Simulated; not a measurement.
# The cost of calculations on C3H4ClFNa

C3H4ClFNa has 10 atoms, and is taken here with a charge of +1 and with spin multiplicity 1. A run at the r²SCAN-D4/def2-SVP level (109 basis functions) finished in 2.4 s, on 2 threads of an Arm Neoverse V1. Every run below took under ten seconds.

Neighbour distances include: Na–Cl 2.58 Å, C–Cl 1.74 Å, Na–F 2.02 Å, Na–C 2.82 Å. Single points, computed with an electronic-structure code. Each run used 2 threads of an Arm Neoverse V1.
- r²SCAN-D4 (def2-SVP, 109 functions; no search from other starts): 2.4 s; energy −838.31300 hartree
- HF (STO-3G, 42 functions): 0.20 s; energy −826.96057 hartree

No cost ratio is given, since the runs differ in settings.

The r²SCAN-D4/def2-SVP run was launched with `dft run input.yaml --threads 2 --pin off --max-ram 4350MiB --events-out events.jsonl --progress --plain --runs-dir runs`.

Times are wall-clock times, each measured once on a shared host, where other jobs can slow it. The program was a development build of December 2026, and later builds may differ in speed. Unless noted, its times include a search for a lower state from other starts. Results belong to these settings; their convergence is not shown here.
